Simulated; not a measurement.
# Timings for Pb3SnSe4: PBE, r²SCAN and more

The system is a crystal of composition Pb3SnSe4. A run at the r²SCAN level (8 atoms, 6×6×8 k mesh) needed 2.1 min, on 4 threads of an Arm Neoverse N1, building on an earlier run. Every run below took under five minutes.

Cell: 8 atoms, space group Cmmm, edges of 7.571, 7.571 and 4.371 Å, angles of 90°, 90° and 109.5°, 29.53 Å³ per atom. Single points, run with an electronic-structure code. Settings: no spin polarisation. Hardware for each run: 4 threads of an Arm Neoverse N1.
- LDA (plane waves to 420 eV with PAW; 6×6×8 mesh; also forces, stress, bands on a path, DOS, Bader charges, populations and fields on a grid): 2.4 min; no gap, pressure −4.2 GPa, largest force 0.019 eV/Å
- PBE (plane waves to 420 eV with PAW; 4×4×4 mesh; also forces and stress): 9.7 s; no gap, pressure −0.1 GPa, largest force 0.003 eV/Å
- r²SCAN (plane waves to 500 eV with PAW; 6×6×8 mesh; started from an earlier run; also bands on a path): 2.1 min; gap 0.22 eV

No ratio to PBE is drawn for r²SCAN, since the runs differ in settings.

The r²SCAN run was launched with `dft run input.yaml --threads 4 --pin off --max-ram 8192MiB --backend cpu --events-out ev --progress --plain --runs-dir out`.

Times are wall-clock times, each measured once on a host shared with other jobs, which makes it rough. The times of the program are those of a development build of December 2026. Gaps are read on the k mesh, which can miss the band edges. Results belong to these settings; their convergence is not shown here.
